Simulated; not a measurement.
# PbSnO3 at 2 levels of theory: results, times and hardware

The system is a crystal of composition PbSnO3. A run at the r²SCAN level (5 atoms, 6×6×6 k mesh) needed 33 s, on 1 thread of an AMD EPYC (Zen 3), building on an earlier run. Every run below took under a minute.

Cell: 5 atoms, space group R3m, edges of 4.159 Å, angles of 89.6°, 14.39 Å³ per atom. Single points, run with an electronic-structure code. Settings: a 6×6×6 k mesh; no spin polarisation. Hardware for each run: 1 thread of an AMD EPYC (Zen 3).

| Method | Basis | Gap (eV) | Pressure (GPa) | Largest force (eV/Å) | Wall time | Notes |
| --- | --- | --- | --- | --- | --- | --- |
| PBE | PAW, 420 eV | 0.85 | 0.0 | 0.009 | 14 s | also forces and stress |
| r²SCAN | PAW, 500 eV | 1.50 | – | – | 33 s | started from an earlier run; also analysis of states |

No cost ratio is given, since the runs differ in settings.

The r²SCAN run was launched with `dft run input.yaml --threads 1 --pin off --max-ram 2560MiB --backend cpu --events-out ev --progress --plain --runs-dir out`.

Times are wall-clock times, each measured once on a shared host, where other jobs can slow it. The times of the program are those of a development build of December 2026. Gaps are read on the k mesh, which can miss the band edges. The results hold for the settings shown, and need not be converged.
